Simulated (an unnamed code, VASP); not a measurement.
# The cost of calculations on Al2Te3

The system is a crystal of composition Al2Te3. A relaxation of cell and atoms at the r²SCAN+rVV10 level (10 atoms, 4×4×4 k mesh) took 54 s in the unnamed code, on 4 threads of an Intel Xeon 6975P-C (Granite Rapids).

Starting cell: 10 atoms, space group R-3c, edges of 7.460 Å, angles of 55.7°, 26.44 Å³ per atom. Relaxation of cell and atoms, run with the unnamed code. Settings: plane waves to 500 eV with PAW; a 4×4×4 k mesh; no spin polarisation. r²SCAN+rVV10 took 54 s on 4 threads of an Intel Xeon 6975P-C (Granite Rapids). Result: relaxed volume 26.70 Å³/atom, gap 0.73 eV.

The cell is the same as at the start above. Single point with forces and stress, computed with VASP 6.6.1. Settings: plane waves to 500 eV with PAW (Al, Te); a 4×4×4 k mesh; no spin polarisation; PBEsol. Result: gap 0.30 eV, pressure 0.1 GPa.

The r²SCAN+rVV10 run was launched with `dft run input.yaml --threads 4 --pin off --max-ram 4608MiB --backend cpu --events-out ev --progress --plain --runs-dir out`.

Times are wall-clock times, each measured once on a shared host, where other jobs can slow it. The unnamed code was a development build of December 2026, and later builds may differ in speed. Gaps are read on the k mesh, which can miss the band edges. The results hold for the settings shown, and need not be converged.
